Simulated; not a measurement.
# What PBE and CCSD(T) cost for CH2BFN

CH2BFN (SMILES [CH+]=NBF) has 6 atoms, and is taken here with a charge of +1 and with spin multiplicity 1. A run at the CCSD(T)/def2-TZVPP level (152 basis functions) took 2.1 min, on 1 thread of an Intel Xeon at 2.3 GHz.

Neighbour distances include: B–F 1.21 Å, C–N 1.14 Å, B–N 1.53 Å, C–H 1.12 Å. The geometry need not be a minimum. Single points with forces, computed with an electronic-structure code. Settings: def2-TZVPP (152 functions). Each one ran with 1 thread of an Intel Xeon at 2.3 GHz.

| Method | Energy (hartree) | Correlation energy (hartree) | HOMO–LUMO gap (eV) | Wall time | Notes |
| --- | --- | --- | --- | --- | --- |
| PBE-D4 | −218.31451 | – | – | 1.6 s |  |
| r²SCAN-D4 | −218.45170 | – | – | 2.5 s |  |
| PBE0-D4 | −218.32133 | – | 7.89 | 2.3 s |  |
| ωB97M-V | −218.50179 | – | – | 5.5 s |  |
| CCSD(T) | −218.16472 | −0.70269 | – | 2.1 min | 4 frozen orbitals |

With matching settings and hardware, r²SCAN-D4 took about 1.6 times as long as PBE-D4, ωB97M-V about 3.5 times and CCSD(T) about 80 times.

The CCSD(T) run was launched with `dft run in.yaml --threads 1 --pin off --events-out ev --progress --plain --max-ram 4352MiB`.

Times are wall-clock times, each measured once on a host shared with other jobs, which makes it rough. The times of the program are those of a development build of December 2026. Unless noted, its times include a search for a lower state from other starts. Results belong to these settings; their convergence is not shown here.
